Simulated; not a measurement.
# How long does r²SCAN take for NiGe2?

The system is a crystal of composition NiGe2. A run at the r²SCAN level (6 atoms, 6×6×12 k mesh) needed 2.4 min, on 1 thread of an Intel Xeon at 2.5 GHz (Skylake/Cascade Lake). Every run below took under five minutes.

Starting cell: 6 atoms, space group Pnnm, edges of 4.950, 5.850 and 3.190 Å, angles of 90°, 15.40 Å³ per atom. Relaxation of cell and atoms, run with an electronic-structure code. Further output: populations. Settings: plane waves to 420 eV with PAW; a 3×3×5 k mesh; spin-polarised. PBE took 4.5 min on 1 thread of an Intel Xeon at 2.5 GHz (Skylake/Cascade Lake). Result: relaxed volume 15.85 Å³/atom, no gap.

Another cell: 6 atoms, space group Pnnm, edges of 5.746, 5.865 and 2.816 Å, angles of 90°, 15.81 Å³ per atom. Single point with forces and stress, run with an electronic-structure code. Settings: plane waves to 500 eV with PAW; a 6×6×12 k mesh; no spin polarisation. r²SCAN took 2.4 min on 1 thread of an Intel Xeon at 2.5 GHz (Skylake/Cascade Lake). Result: no gap, pressure −3.6 GPa, largest force 0.097 eV/Å.

The r²SCAN run was launched with `dft run input.yaml --threads 1 --pin off --max-ram 2560MiB --backend cpu --events-out ev --progress --plain --runs-dir out`.

Times are wall-clock times, each measured once on a shared host, where other jobs can slow it. The program was a development build of December 2026, and later builds may differ in speed. Some runs may not have reached the lowest state. The results hold for the settings shown, and need not be converged.
